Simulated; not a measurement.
# Timings for CH7GaSSi: PBE, CCSD(T) and more

CH7GaSSi has 11 atoms, and is taken here with a charge of +1 and with spin multiplicity 2. A run at the CCSD(T)/def2-TZVPP level (261 basis functions) took 15 s, on one NVIDIA H100 GPU and 2 threads of an AMD EPYC 7R13 (Zen 3).

Neighbour distances include: Ga–S 2.20 Å, Si–S 2.14 Å, Si–C 1.86 Å, Ga–H 1.56 Å. Single points, computed with an electronic-structure code. Settings: unrestricted.

| Method | Basis | Energy (hartree) | Correlation energy (hartree) | Wall time | Hardware | Notes |
| --- | --- | --- | --- | --- | --- | --- |
| PBE-D4 | def2-TZVPP (261 functions) | −2653.93894 | – | 15 s | 2 threads, AMD EPYC 7R13 (Zen 3) |  |
| r²SCAN-D4 | def2-TZVPP (261 functions) | −2654.52098 | – | 32 s | 2 threads, AMD EPYC 7R13 (Zen 3) |  |
| B3LYP-D4 | def2-TZVPP (261 functions) | −2654.71759 | – | 28 s | 2 threads, AMD EPYC 7R13 (Zen 3) |  |
| PBE0-D4 | def2-TZVPP (261 functions) | −2654.04726 | – | 23 s | 2 threads, AMD EPYC 7R13 (Zen 3) |  |
| ωB97M-V | def2-TZVPP (261 functions) | −2654.41744 | – | 91 s | 2 threads, AMD EPYC 7R13 (Zen 3) |  |
| B2PLYP | def2-TZVPP (261 functions) | −2653.94653 | – | 36 s | 2 threads, AMD EPYC 7R13 (Zen 3) | 20 frozen orbitals |
| MP2 | def2-QZVPP (496 functions) | −2652.46045 | −0.94924 | 18 s | 1 × NVIDIA H100 + 2 threads, AMD EPYC 7R13 (Zen 3) | 20 frozen orbitals |
| CCSD(T) | def2-TZVPP (261 functions) | −2652.20229 | −0.75467 | 15 s | 1 × NVIDIA H100 + 2 threads, AMD EPYC 7R13 (Zen 3) | 20 frozen orbitals |

No ratio to PBE-D4/def2-TZVPP is drawn for the higher levels, because of different hardware or settings or searches for a lower state.

The CCSD(T)/def2-TZVPP run was launched with `dft run in.yaml --threads 2 --pin off --events-out ev --progress --plain --max-ram 32768MiB --backend cuda --devices 0, --max-vram 18GiB`.

Times are wall-clock times, each measured once on a host shared with other jobs, which makes it rough. Other jobs may have used the GPU too. The times of the program are those of a development build of December 2026. Unless noted, its times include a search for a lower state from other starts. The results hold for the settings shown, and need not be converged.
